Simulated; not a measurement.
# Timings for Zn10H28Se10: PBE and PBE0

Zn10H28Se10 has 48 atoms, and is taken here as neutral and with spin multiplicity 3, which need not be its ground state. A run at the PBE0-D4/def2-TZVP level (1128 basis functions) took 38 s, on one NVIDIA H100 GPU and 11 threads of an AMD EPYC 7R13 (Zen 3).

Neighbour distances include: Zn–Se 2.41 to 2.81 Å, Zn–Zn 2.73 to 2.94 Å, Se–H 1.48 to 1.51 Å, Zn–H 1.56 to 1.80 Å. No bond of normal length joins Zn10H24Se10, H2, H and H, which come within 0.86 Å. Single points, computed with an electronic-structure code. Settings: def2-TZVP (1128 functions); unrestricted; no search from other starts; density fitting. Each run used one NVIDIA H100 GPU and 11 threads of an AMD EPYC 7R13 (Zen 3).

| Method | Energy (hartree) | Wall time | Notes |
| --- | --- | --- | --- |
| PBE-D4 | −41820.23213 | 17 s | started from an earlier run |
| PBE0-D4 | −41821.19009 | 38 s |  |

No ratio is drawn from the two times, since the runs differ in settings.

The PBE0-D4 run was launched with `dft run in.yaml --threads 11 --pin off --events-out ev --progress --plain --max-ram 174080MiB --backend cuda --devices 0, --max-vram 75GiB`.

Times are wall-clock times, each measured once on a host shared with other jobs, which makes it rough. The times of the program are those of a development build of December 2026. Results belong to these settings; their convergence is not shown here.
